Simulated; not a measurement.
# The cost of calculations on LaTlO2

The system is a crystal of composition LaTlO2. A run at the r²SCAN level (8 atoms, 6×6×4 k mesh) needed 25 s, on 2 threads of an Arm Neoverse V2.

Cell: 8 atoms, space group Pmmn, edges of 3.847, 4.208 and 10.811 Å, angles of 90°, 21.87 Å³ per atom. Single points with forces, stress and bands on a path, run with an electronic-structure code. Settings: a 6×6×4 k mesh; no spin polarisation. Each one ran with 2 threads of an Arm Neoverse V2.

| Method | Basis | Gap (eV) | Pressure (GPa) | Largest force (eV/Å) | Wall time |
| --- | --- | --- | --- | --- | --- |
| PBE | PAW, 420 eV | 0.80 | 1.3 | 0.118 | 13 s |
| r²SCAN | PAW, 500 eV | 1.00 | 0.0 | 0.004 | 25 s |

No cost ratio is given, since the runs differ in settings.

Starting cell: 8 atoms, space group Pmmn, edges of 3.814, 4.167 and 10.597 Å, angles of 90°, 21.05 Å³ per atom. Relaxation of cell and atoms, run with an electronic-structure code. Settings: plane waves to 500 eV with PAW; a 6×6×2 k mesh; no spin polarisation. r²SCAN+rVV10 took 2.2 min on 4 threads of an Arm Neoverse V1. Result: relaxed volume 21.12 Å³/atom, gap 0.88 eV.

The r²SCAN run was launched with `dft run input.yaml --threads 2 --pin off --max-ram 3686MiB --backend cpu --events-out ev --progress --plain --runs-dir out`.

Each time is the wall time of a single run on a host shared with other jobs, which makes it rough. The program was a development build of December 2026, and later builds may differ in speed. Gaps are read on the k mesh, which can miss the band edges. The results hold for the settings shown, and need not be converged.
